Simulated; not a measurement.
# How long does r²SCAN take for Sc2AlSi2?

The system is a crystal of composition Sc2AlSi2. A relaxation of cell and atoms at the r²SCAN level (10 atoms, 6×6×10 k mesh) needed 1.7 min, on 1 thread of an Intel Xeon 6975P-C (Granite Rapids). Every run below took under five minutes.

Starting cell: 10 atoms, space group P4/mbm, edges of 6.578, 6.578 and 4.015 Å, angles of 90°, 17.37 Å³ per atom. Relaxations of cell and atoms, run with an electronic-structure code. Settings: a 6×6×10 k mesh; no spin polarisation.
- PBE (plane waves to 420 eV with PAW): 1.7 min on 1 thread of an Arm Neoverse V2; relaxed volume 17.46 Å³/atom, no gap
- r²SCAN (plane waves to 500 eV with PAW; also fields on a grid): 1.7 min on 1 thread of an Intel Xeon 6975P-C (Granite Rapids); relaxed volume 17.33 Å³/atom, no gap

No cost ratio is given, since the runs differ in hardware and settings.

The r²SCAN run was launched with `dft run input.yaml --threads 1 --pin off --max-ram 2560MiB --backend cpu --events-out ev --progress --plain --runs-dir out`.

Times are wall-clock times, each measured once on a host shared with other jobs, which makes it rough. The times of the program are those of a development build of December 2026. The results hold for the settings shown, and need not be converged.
